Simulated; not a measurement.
# Si6H11: results and run times by method

Si6H11 has 17 atoms, and is taken here with a charge of +1 and with spin multiplicity 3, which need not be its ground state. A run at the HSE06-D4/def2-TZVP level (288 basis functions) finished in 18 s, on 4 threads of an Intel Xeon 6975P-C (Granite Rapids), building on an earlier run.

Neighbour distances: Si–Si 2.34 to 2.36 Å, Si–H 1.51 Å. Single points, run with an electronic-structure code. Settings: def2-TZVP (288 functions); unrestricted; no search from other starts. Hardware for each run: 4 threads of an Intel Xeon 6975P-C (Granite Rapids).

| Method | Energy (hartree) | Wall time | Notes |
| --- | --- | --- | --- |
| PBE-D4 | −1742.37651 | 12 s | started from an earlier run |
| HSE06-D4 | −1742.49940 | 18 s | started from an earlier run |
| PBE0-D4 | −1742.53971 | 52 s |  |

No ratio to PBE-D4 is drawn for HSE06-D4 or PBE0-D4, because of different settings or a start from an earlier run.

The HSE06-D4 run was launched with `dft run in.yaml --threads 4 --pin off --events-out ev --progress --plain --max-ram 4787MiB`.

Times are wall-clock times, each measured once on a shared host, where other jobs can slow it. The program was a development build of December 2026, and later builds may differ in speed. The results hold for the settings shown, and need not be converged.
